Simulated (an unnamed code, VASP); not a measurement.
B2Ge3C3 at 2 levels of theory: results, times and hardware

The system is a crystal of composition B2Ge3C3. A run at the r²SCAN level (8 atoms, 12×12×4 k mesh) needed 34 s in the unnamed code, on 1 thread of an Intel Xeon Platinum 8488C (Sapphire Rapids).

Starting cell: 8 atoms, space group P3m1, edges of 3.136, 3.136 and 10.554 Å, angles of 90°, 90° and 120°, 11.24 Å³ per atom. Relaxation of cell and atoms, computed with VASP 6.6.1. Settings: plane waves to 600 eV with PAW (B, C, Ge_d); a 12×12×4 k mesh; no spin polarisation; PBE. Result: relaxed volume 11.21 Å³/atom, no gap.

Another cell: 8 atoms, space group P3m1, edges of 3.140, 3.140 and 10.517 Å, angles of 90°, 90° and 120°, 11.22 Å³ per atom. Single point with forces and stress, run with the unnamed code. Settings: plane waves to 500 eV with PAW; a 12×12×4 k mesh; no spin polarisation. r²SCAN took 34 s on 1 thread of an Intel Xeon Platinum 8488C (Sapphire Rapids). Result: no gap, pressure −3.4 GPa, largest force 0.285 eV/Å.

The r²SCAN run was launched with:
    dft run input.yaml --threads 1 --pin off --max-ram 2560MiB --backend cpu --events-out ev --progress --plain --runs-dir out

Each time is the wall time of a single run on a shared host, where other jobs can slow it. The times of the unnamed code are those of a development build of December 2026. Results belong to these settings; their convergence is not shown here.
